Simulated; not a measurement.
# What HF and r²SCAN cost for CH3BBrMg

CH3BBrMg (SMILES C[B][Mg][Br]) has 7 atoms, and is taken here as neutral and with spin multiplicity 2. A run at the r²SCAN-D4/def2-SVP level (93 basis functions) finished in 4.2 s, on 2 threads of an Arm Neoverse V1. Every run below took under ten seconds.

Neighbour distances: Mg–Br 2.38 Å, Mg–B 2.07 Å, B–C 1.54 Å, C–H 1.10 Å. Single points, computed with an electronic-structure code. Settings: unrestricted. Each run used 2 threads of an Arm Neoverse V1.

| Method | Basis | Energy (hartree) | Wall time | Notes |
| --- | --- | --- | --- | --- |
| r²SCAN-D4 | def2-SVP (93 functions) | −2838.46721 | 4.2 s | no search from other starts |
| HF | STO-3G (40 functions) | −2805.30249 | 0.55 s |  |

No ratio is drawn from the two times, since the runs differ in settings.

The r²SCAN-D4/def2-SVP run was launched with `dft run input.yaml --threads 2 --pin off --max-ram 4350MiB --events-out events.jsonl --progress --plain --runs-dir runs`.

Each time is the wall time of a single run on a host shared with other jobs, which makes it rough. The times of the program are those of a development build of December 2026. Unless noted, its times include a search for a lower state from other starts. The results hold for the settings shown, and need not be converged.
